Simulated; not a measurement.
CH5FN2OW: results and run times by method

CH5FN2OW (SMILES C[N]=[W]([NH2])(=[O])[F]) has 11 atoms, and is taken here as neutral and with spin multiplicity 3, which need not be its ground state. A run at the ωB97/def2-TZVP level (225 basis functions) took 45 s, on 4 threads of an Arm Neoverse V1. Every run below took under a minute.

Neighbour distances include: W–F 1.88 Å, W–O 1.71 Å, W–N 1.75 to 1.94 Å, C–N 1.42 Å. Single points, run with an electronic-structure code. Settings: unrestricted; core potential. Each run used 4 threads of an Arm Neoverse V1.

Method  Basis                        Energy (hartree)  Dipole (D)  Wall time  Notes
SVWN5   def2-mTZVPP (176 functions)  −390.39203        4.36        9.0 s      also forces
ωB97    def2-TZVP (225 functions)    −392.87845        –           45 s

No cost ratio is given, since the runs differ in settings.

The ωB97/def2-TZVP run was launched with:
    dft run in.yaml --threads 4 --pin off --events-out ev --progress --plain --max-ram 11315MiB

Each time is the wall time of a single run on a host shared with other jobs, which makes it rough. The times of the program are those of a development build of December 2026. Unless noted, its times include a search for a lower state from other starts. Results belong to these settings; their convergence is not shown here.
